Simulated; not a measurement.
The cost of calculations on SnPNH3

SnPNH3 (SMILES N[PH]#[Sn]) has 6 atoms, and is taken here as neutral and with spin multiplicity 2. A run at the r²SCAN-D4/def2-SVP level (73 basis functions) took 6.9 s, on 1 thread of an Arm Neoverse V2. Every run below took under ten seconds.

Neighbour distances: Sn–P 2.52 Å, P–N 1.75 Å, P–H 1.40 Å, N–H 1.02 Å. Single points, run with an electronic-structure code. Settings: unrestricted. Each run used 1 thread of an Arm Neoverse V2.

Method     Basis                    Energy (hartree)  Wall time  Notes
r²SCAN-D4  def2-SVP (73 functions)  −612.05062        6.9 s      no search from other starts; core potential
HF         STO-3G (44 functions)    −6355.63349       3.9 s

No ratio is drawn from the two times, since the runs differ in settings.

The r²SCAN-D4/def2-SVP run was launched with:
    dft run input.yaml --threads 1 --pin off --max-ram 2610MiB --events-out events.jsonl --progress --plain --runs-dir runs

Times are wall-clock times, each measured once on a host shared with other jobs, which makes it rough. The times of the program are those of a development build of December 2026. Unless noted, its times include a search for a lower state from other starts. Results belong to these settings; their convergence is not shown here.
